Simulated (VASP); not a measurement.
# Mo (Im-3m) in VASP: a series of runs

The runs below take Mo through optimise, elastic constants, band structure, with LAK, PBE.

All numbers are computed with VASP 6.6.1; they aren't measurements. Logs are shortened: lines on timing, memory, paths and dates and some standing lists are left out, and cuts for length are marked.

## Step 1: The crystal as given

Symmetry: Im-3m, No. 229, cubic system. Conventional cell: a = 3.168 Å, b = 3.168 Å, c = 3.168 Å, α = 90.00°, β = 90.00°, γ = 90.00°. Around Mo (site symmetry m-3m) lie 8 Mo at 2.74 Å.

## Step 2: Optimise, LAK

Contents of POSCAR:

```
Mo
1.0
   -1.5838089719      1.5838089719      1.5838089719
    1.5838089719     -1.5838089719      1.5838089719
    1.5838089719      1.5838089719     -1.5838089719
Mo
1
Direct
    0.0000000000      0.0000000000      0.0000000000
```

Contents of INCAR.step1:

```
ISMEAR = 1 ; SIGMA = 0.1
LWAVE = T ; LCHARG = T
ISIF = 2 ; PREC = Accurate
LASPH = T ; LREAL = F
ALGO = Normal ; EDIFF = 0.001
NELM = 120 ; GGA_COMPAT = F
ENCUT = 440 ; GGA = PE
```

Contents of INCAR.step2:

```
METAGGA = LAK ; ISMEAR = 1
SIGMA = 0.1 ; LWAVE = F
LCHARG = F ; ISIF = 2
PREC = Accurate ; LASPH = T
LREAL = F ; ALGO = Normal
EDIFF = 1E-6 ; NELM = 120
GGA_COMPAT = F ; ENCUT = 440
LMIXTAU = T ; ISTART = 1
```

Contents of KPOINTS:

```
k-points
0
Gamma
  15 15 15
```

Potentials or basis: VASP PAW PBE potentials, release 64 (Mo_sv).

Command:

```bash
> cat potpaw_PBE.64/Mo_sv/POTCAR > POTCAR
> cp INCAR.step1 INCAR
> mpirun -np 1 vasp_std > vasp.out
> cp INCAR.step2 INCAR
> mpirun -np 1 vasp_std > vasp.out
```

Run time: 2.7 min. Hardware: 1 thread of Intel Xeon 6975P-C (Granite Rapids), shared host.

Caveat: the PAW data sets were made with another functional, which shifts forces and pressure a little.

## Step 3: Elastic constants, PBE

Contents of INCAR:

```
PREC = Accurate
ENCUT = 600
EDIFF = 1E-8
ISMEAR = -1
SIGMA = 0.05
LREAL = False
LASPH = True
NELM = 80
ALGO = Normal
ISIF = 3
LWAVE = False
LCHARG = True
GGA = PE
NBANDS = 13
IBRION = 6
NFREE = 2
POTIM = 0.015
NSW = 1
```

Contents of KPOINTS:

```
Automatic mesh
0
Gamma
  9 9 9
```

POSCAR is that of step 2.

Potentials or basis: VASP PAW PBE potentials, release 64 (Mo_sv).

Command:

```bash
> cat potpaw_PBE.64/Mo_sv/POTCAR > POTCAR
> mpirun -np 1 vasp_std > vasp.out
```

OUTCAR:

```text
PREC = Accurate
   ENCUT = 600
   EDIFF = 1E-8
   ISMEAR = -1
   LREAL = False
   LASPH = True
   NELM = 80
   ISIF = 3
   GGA = PE
   IBRION = 6
   NFREE = 2
   POTIM = 0.015
   NSW = 1

 ion  position               nearest neighbor table
   1  0.000  0.000  0.000-

  LATTYP: Found a body centered cubic cell.
 ALAT       =     3.1676179438

  Lattice vectors:

 A1 = (  -1.5838089719,   1.5838089719,   1.5838089719)
 A2 = (   1.5838089719,  -1.5838089719,   1.5838089719)
 A3 = (   1.5838089719,   1.5838089719,  -1.5838089719)

Analysis of symmetry for initial positions (statically):
=====================================================================
 Subroutine PRICEL returns:
 Original cell was already a primitive cell.

 Routine SETGRP: Setting up the symmetry group for a
 body centered cubic supercell.

 Subroutine GETGRP returns: Found 48 space group operations
 (whereof 48 operations were pure point group operations)
 out of a pool of 48 trial point group operations.

The static configuration has the point symmetry O_h .

Analysis of symmetry for dynamics (positions and initial velocities):
=====================================================================
 Subroutine PRICEL returns:
 Original cell was already a primitive cell.

 Routine SETGRP: Setting up the symmetry group for a
 body centered cubic supercell.

 Subroutine GETGRP returns: Found 48 space group operations
 (whereof 48 operations were pure point group operations)
 out of a pool of 48 trial point group operations.

The dynamic configuration has the point symmetry O_h .

 Subroutine INISYM returns: Found 48 space group operations
 (whereof 48 operations are pure point group operations),
 and found     1 'primitive' translations

----------------------------------------------------------------------------------------

                                     Primitive cell

  volume of cell :      15.8916

  direct lattice vectors                    reciprocal lattice vectors
    -1.583808972  1.583808972  1.583808972     0.000000000  0.315694638  0.315694638
     1.583808972 -1.583808972  1.583808972     0.315694638  0.000000000  0.315694638
     1.583808972  1.583808972 -1.583808972     0.315694638  0.315694638  0.000000000

  length of vectors
     2.743237609  2.743237609  2.743237609     0.446459639  0.446459639  0.446459639

  position of ions in fractional coordinates (direct lattice)
     0.000000000  0.000000000  0.000000000

  ion indices of the primitive-cell ions
   primitive index   ion index
[... 229 lines left out ...]

 number of electron      14.0000002 magnetization

------------------------ aborting loop because EDIFF is reached ----------------------------------------
[... 65 lines left out ...]
--------------------------------------- Ionic step       15  -------------------------------------------

 number of electron      14.0000001 magnetization

 Free energy of the ion-electron system (eV)
  ---------------------------------------------------
  ext. energy  EPLUGINS =         0.00000000
  ---------------------------------------------------
  free energy    TOTEN  =       -10.95276098 eV

  energy without entropy =      -10.94708928  energy(sigma->0) =      -10.94992513

 E-fermi :  12.3028     XC(G=0): -13.2984

 val. band max:       12.2797410442   @ k =  -0.3333   0.3333   0.2222
 cond. band min:      12.5132073471   @ k =  -0.4444   0.4444   0.2222
 fundamental gap:      0.2334663030
 Fermi energy:        12.3028139166

 k-point     1 :       0.0000    0.0000    0.0000
  band No.  band energies     occupation
      1     -48.9565      2.00000
      2     -22.2602      2.00000
      3     -22.2602      2.00000
      4     -22.2602      2.00000
      5       5.1493      2.00000
      6      10.9923      2.00000
      7      10.9923      2.00000
      8      10.9923      2.00000
      9      13.9580      0.00000
     10      13.9580      0.00000
     11      27.1369      0.00000
     12      27.1369      0.00000
     13      27.1369      0.00000
[... 354 lines left out ...]
  band No.  band energies     occupation
      1     -48.6666      2.00000
      2     -23.4517      2.00000
      3     -22.8889      2.00000
      4     -22.4710      2.00000
      5       8.0823      2.00000
      6       9.8777      2.00000
      7      10.4911      2.00000
      8      13.0805      0.00000
      9      15.9003      0.00000
     10      19.2697      0.00000
     11      23.0425      0.00000
     12      26.0292      0.00000
     13      28.8032      0.00000

 [... further k-points ...]

------------------------ aborting loop because EDIFF is reached ----------------------------------------

  FORCE on cell =-STRESS in cart. coord.  units (eV):
  Direction    XX          YY          ZZ          XY          YZ          ZX
  --------------------------------------------------------------------------------------
  -------------------------------------------------------------------------------------
  Total       -0.1631741     -0.1631741     -0.1631741     -0.0000000     -0.0000000     -0.0000000
  in kB      -16.4510441    -16.4510441    -16.4510441     -0.0000000     -0.0000000     -0.0000000
  external PRESSURE =     -16.4510441 kB  Pullay stress =       0.0000000 kB
[... 16 lines left out ...]
  FREE ENERGIE OF THE ION-ELECTRON SYSTEM (eV)
  ---------------------------------------------------
  free  energy   TOTEN  =       -10.9527609832 eV

  energy  without entropy=      -10.9470892764  energy(sigma->0) =      -10.94992513

 INTERNAL STRAIN TENSORS FROM STRAINED CELLS
 ============================================

 INTERNAL STRAIN TENSOR FOR ION    1 for displacements in x,y,z  (eV/Angst):
          X           Y           Z          XY          YZ          ZX
  --------------------------------------------------------------------------------
  x    -0.00000    -0.00000    -0.00000     0.00000    -0.00000    -0.00000
  y     0.00000    -0.00000     0.00000     0.00000     0.00000     0.00000
  z     0.00000     0.00000    -0.00000     0.00000    -0.00000     0.00000

 INTERNAL STRAIN TENSORS FROM DISPLACED ATOMS
 ============================================

 INTERNAL STRAIN TENSOR FOR ION    1 for displacements in x,y,z  (eV/Angst):
          X           Y           Z          XY          YZ          ZX
  --------------------------------------------------------------------------------
  x     0.00000     0.00000     0.00000     0.00000     0.00000     0.00000
  y     0.00000     0.00000     0.00000     0.00000     0.00000     0.00000
  z     0.00000     0.00000     0.00000     0.00000     0.00000     0.00000

 Eigenvectors and eigenvalues of the dynamical matrix
 ----------------------------------------------------

   1 f  =    0.000000 THz     0.000000 2PiTHz    0.000000 cm-1     0.000000 meV
             X         Y         Z           dx          dy          dz
      0.000000  0.000000  0.000000    -0.871352   -0.490658    0.000000

   2 f  =    0.000000 THz     0.000000 2PiTHz    0.000000 cm-1     0.000000 meV
             X         Y         Z           dx          dy          dz
      0.000000  0.000000  0.000000     0.000000    0.000000    1.000000

   3 f  =    0.000000 THz     0.000000 2PiTHz    0.000000 cm-1     0.000000 meV
             X         Y         Z           dx          dy          dz
      0.000000  0.000000  0.000000    -0.490658    0.871352    0.000000

--------------------------------------------------------------------------------------------------------

 ELASTIC MODULI CONTR FROM IONIC RELAXATION (kBar)
 Direction    XX          YY          ZZ          XY          YZ          ZX
 --------------------------------------------------------------------------------
 XX           0.0000      0.0000      0.0000      0.0000      0.0000      0.0000
 YY           0.0000      0.0000      0.0000      0.0000      0.0000      0.0000
 ZZ           0.0000      0.0000      0.0000      0.0000      0.0000      0.0000
 XY           0.0000      0.0000      0.0000      0.0000      0.0000      0.0000
 YZ           0.0000      0.0000      0.0000      0.0000      0.0000      0.0000
 ZX           0.0000      0.0000      0.0000      0.0000      0.0000      0.0000
 --------------------------------------------------------------------------------

 TOTAL ELASTIC MODULI (kBar)
 Direction    XX          YY          ZZ          XY          YZ          ZX
 --------------------------------------------------------------------------------
 XX        4544.4942   1598.2272   1598.2272     -0.0000      0.0000      0.0000
 YY        1598.2272   4544.4942   1598.2272     -0.0000     -0.0000     -0.0000
 ZZ        1598.2272   1598.2272   4544.4942      0.0000      0.0000     -0.0000
 XY          -0.0000     -0.0000      0.0000   1018.9357      0.0000      0.0000
 YZ           0.0000     -0.0000      0.0000      0.0000   1018.9357      0.0000
 ZX           0.0000     -0.0000     -0.0000      0.0000      0.0000   1018.9357
 --------------------------------------------------------------------------------
```

OSZICAR:

```text
N       E                     dE             d eps       ncg     rms          rms(c)
DAV:   1     0.102616628680E+03    0.10262E+03   -0.85100E+03   918   0.122E+03
DAV:   2    -0.103076693439E+02   -0.11292E+03   -0.10875E+03  1080   0.331E+02
DAV:   3    -0.116227022692E+02   -0.13150E+01   -0.13118E+01   990   0.356E+01
[... 168 lines left out ...]
DAV:   4    -0.109527589471E+02   -0.72471E-05   -0.86285E-05   955   0.102E-01    0.977E-03
DAV:   5    -0.109527605435E+02   -0.15964E-05   -0.24163E-06  1020   0.212E-02    0.291E-03
DAV:   6    -0.109527608685E+02   -0.32495E-06   -0.24939E-07   940   0.648E-03    0.119E-03
DAV:   7    -0.109527609839E+02   -0.11539E-06   -0.20083E-08   915   0.178E-03    0.371E-05
DAV:   8    -0.109527609832E+02    0.66052E-09   -0.16352E-10   455   0.157E-04
  15 F= -.10952761E+02 E0= -.10949925E+02  d E =-.567171E-02
```

stdout:

```text
POSCAR found type information on POSCAR Mo
 POSCAR found :  1 types and       1 ions
 scaLAPACK will be used
 LDA part: xc-table for (Slater+PW92), standard interpolation
 POSCAR, INCAR and KPOINTS ok, starting setup
 FFT: planning ... GRIDC
 FFT: planning ... GRID_SOFT
 FFT: planning ... GRID
 WAVECAR not read
 entering main loop
 Found     1 degrees of freedom:
 Adding 6 more for cell shape distortion
 Finite differences POTIM= 0.01500 DOF=   7
 bond charge predicted
 Finite differences progress:
 bond charge predicted
 Finite differences progress:
 bond charge predicted
 Finite differences progress:
 bond charge predicted
 Finite differences progress:
 bond charge predicted
 Finite differences progress:
 bond charge predicted
 Finite differences progress:
 bond charge predicted
 Finite differences progress:
 bond charge predicted
 Finite differences progress:
 bond charge predicted
 Finite differences progress:
 bond charge predicted
 Finite differences progress:
 bond charge predicted
 Finite differences progress:
 bond charge predicted
 Finite differences progress:
 bond charge predicted
 Finite differences progress:
 bond charge predicted
 Finite differences progress:
```

Run time: 2.2 min. Hardware: 1 thread of Intel Xeon Platinum 8488C (Sapphire Rapids), shared host; peak memory 0.22 GiB.

Results:

```
Elastic constants C11, C12, C44 : 453, 158, 102 GPa
Voigt bulk modulus              : 256 GPa
```

Elastic tensor in Voigt notation (GPa, in the Cartesian axes of the cell as first typed):
```
453 158 158   0   0   0
158 453 158   0   0   0
158 158 453   0   0   0
  0   0   0 102   0   0
  0   0   0   0 102   0
  0   0   0   0   0 102
```

Clamped-ion elastic tensor (GPa):
```
453 158 158   0   0   0
158 453 158   0   0   0
158 158 453   0   0   0
  0   0   0 102   0   0
  0   0   0   0 102   0
  0   0   0   0   0 102
```

Note on the elastic constants: the cell is under a tension of 1.6 GPa (a pressure of −1.6 GPa), the mean of the first three numbers on the first "in kB" line of OUTCAR. That line isn't among those quoted here. With IBRION = 6, VASP's tables follow a convention in which the nine constants of the upper-left block (C11, C12, …, C33) lack the cell's pressure, while stability, moduli and sound speeds follow from the slopes of stress against strain, which include it. So 1.6 GPa was taken from those nine, and the others, such as C44, are unchanged. That makes C11 453 GPa in place of 454, and the Voigt bulk modulus 256 GPa in place of 258. The table in the OUTCAR excerpt is as VASP printed it.

Caveat: the cell is under stress, which shifts elastic constants.

## Step 4: Band structure, PBE

Contents of INCAR:

```
SYSTEM = Mo
GGA      = PE             ! functional
ISMEAR   = 1              ! smearing method
SIGMA    = 0.1            ! smearing width, eV
LWAVE    = .False.        ! write WAVECAR
LCHARG   = .False.        ! write CHGCAR
NBANDS   = 21             ! bands
PREC     = Accurate       ! precision mode
LASPH    = .True.         ! aspherical terms in the spheres
LREAL    = .False.        ! projectors in reciprocal space
ALGO     = Normal         ! electronic algorithm
EDIFF    = 1E-6           ! SCF threshold, eV
NELM     = 120            ! most SCF steps
GGA_COMPAT= .False.      
ENCUT    = 280            ! plane-wave cutoff, eV
LMAXMIX  = 4              ! l up to which the mixer works
```

Contents of KPOINTS:

```
Automatic mesh
0
Gamma
  13 13 13
  0 0 0
```

Contents of KPOINTS_OPT:

```
path GHNGPH,PN
12
line-mode
reciprocal
 0.0000000000  0.0000000000  0.0000000000  G
 0.5000000000 -0.5000000000  0.5000000000  H

 0.5000000000 -0.5000000000  0.5000000000  H
 0.0000000000  0.0000000000  0.5000000000  N

 0.0000000000  0.0000000000  0.5000000000  N
 0.0000000000  0.0000000000  0.0000000000  G

 0.0000000000  0.0000000000  0.0000000000  G
 0.2500000000  0.2500000000  0.2500000000  P

 0.2500000000  0.2500000000  0.2500000000  P
 0.5000000000 -0.5000000000  0.5000000000  H

 0.2500000000  0.2500000000  0.2500000000  P
 0.0000000000  0.0000000000  0.5000000000  N
```

POSCAR is that of step 3.

Command:

```bash
> cat potpaw_PBE.64/Mo_sv/POTCAR > POTCAR
> mpirun -np 1 vasp_std > vasp.out
```

Run time: 9 s. Hardware: 1 thread of Intel Xeon Platinum 8259CL at 2.50GHz (Skylake/Cascade Lake), shared host; peak memory 0.12 GiB.

The run converged, but some of its settings lie outside the range that counts as converged, so its numbers aren't taken as properties of the crystal.

Results:

```yaml
Free_energy: -10.9350 eV
Band_gap_along_the_path: none (metal or under the smearing width)
```

Caveat: the cutoff is under 1.25 times the usual one of these potentials, so pressure, stress and relaxed cells hold a basis-set (Pulay) error.
